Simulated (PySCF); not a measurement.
# How long does HSE06 take for C4H2NO2Se?

C4H2NO2Se (SMILES O=C([O-])c1ncc[se]1) has 10 atoms, and is taken here with a charge of −1 and with spin multiplicity 1. An NMR calculation at the HSE06/pcSseg-1 level (170 basis functions) took 51 s in PySCF, on 1 thread of an Intel Xeon at 2.6 GHz.

Neighbour distances include: C–Se 1.87 to 1.90 Å, C–O 1.22 to 1.25 Å, C–N 1.28 to 1.36 Å, C–C 1.36 to 1.55 Å. NMR calculations, run with PySCF 2.14.0 (with in-house routines). Settings: pcSseg-1 (170 functions); density fitting. Hardware for each run: 1 thread of an Intel Xeon at 2.6 GHz.

| Method | Mean C shielding (ppm) | Mean H shielding (ppm) | HOMO–LUMO gap (eV) | Wall time | Notes |
| --- | --- | --- | --- | --- | --- |
| HCTH407 | 27.6 | 24.68 | 2.53 | 24 s |  |
| HSE06 | 22.0 | 24.66 | 4.08 | 51 s | also field gradients and a triplet excitation |
| PBE0 | 23.0 | 24.65 | 4.85 | 28 s | also field gradients and a triplet excitation |

No ratio to HCTH407 is drawn for HSE06 or PBE0, since the runs differ in settings.

Times are wall-clock times, each measured once on a shared host, where other jobs can slow it. Results belong to these settings; their convergence is not shown here.
